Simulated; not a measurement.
# UCoGa5: results and run times by method

The system is a crystal of composition UCoGa5. A run at the r²SCAN level (7 atoms, 8×8×4 k mesh) took 36 s, on 4 threads of an Intel Xeon 6975P-C (Granite Rapids).

Cell: 7 atoms, space group P4/mmm, edges of 4.245, 4.245 and 6.687 Å, angles of 90°, 17.21 Å³ per atom. Single points with forces and stress, run with an electronic-structure code. Settings: an 8×8×4 k mesh. Hardware for each run: 4 threads of an Intel Xeon 6975P-C (Granite Rapids).
- PBE (plane waves to 420 eV with PAW; no spin polarisation): 2.6 s; no gap, pressure 0.0 GPa, largest force 0.006 eV/Å
- r²SCAN (plane waves to 500 eV with PAW; spin-polarised; also populations and fields on a grid): 36 s; no gap, pressure −0.1 GPa, largest force 0.410 eV/Å, net moment 2.12 μB

No cost ratio is given, since the runs differ in settings.

The r²SCAN run was launched with `dft run input.yaml --threads 4 --pin off --max-ram 6144MiB --backend cpu --events-out ev --progress --plain --runs-dir out`.

Each time is the wall time of a single run on a host shared with other jobs, which makes it rough. The times of the program are those of a development build of December 2026. With spin, its times can include a search for a lower state. Some runs may not have reached the lowest state. The results hold for the settings shown, and need not be converged.
